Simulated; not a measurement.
# AlSbNH5O at 2 levels of theory: results, times and hardware

AlSbNH5O has 9 atoms, and is taken here as neutral and with spin multiplicity 1. A run at the r²SCAN-D4/def2-SVP level (97 basis functions) took 1.9 s, on 2 threads of an Intel Xeon Platinum 8259CL (Cascade Lake). Every run below took under ten seconds.

Neighbour distances include: Al–Sb 3.22 Å, Sb–N 2.01 Å, Al–O 1.64 Å, Al–N 1.78 Å. Single points, run with an electronic-structure code. Hardware for each run: 2 threads of an Intel Xeon Platinum 8259CL (Cascade Lake).

| Method | Basis | Energy (hartree) | HOMO–LUMO gap (eV) | Wall time | Notes |
| --- | --- | --- | --- | --- | --- |
| r²SCAN-D4 | def2-SVP (97 functions) | −615.53515 | 5.15 | 1.9 s | no search from other starts; core potential |
| HF | STO-3G (51 functions) | −6620.89260 | – | 0.65 s |  |

No ratio is drawn from the two times, since the runs differ in settings.

The r²SCAN-D4/def2-SVP run was launched with `dft run input.yaml --threads 2 --pin off --max-ram 4350MiB --events-out events.jsonl --progress --plain --runs-dir runs`.

Each time is the wall time of a single run on a host shared with other jobs, which makes it rough. The program was a development build of December 2026, and later builds may differ in speed. Unless noted, its times include a search for a lower state from other starts. The results hold for the settings shown, and need not be converged.
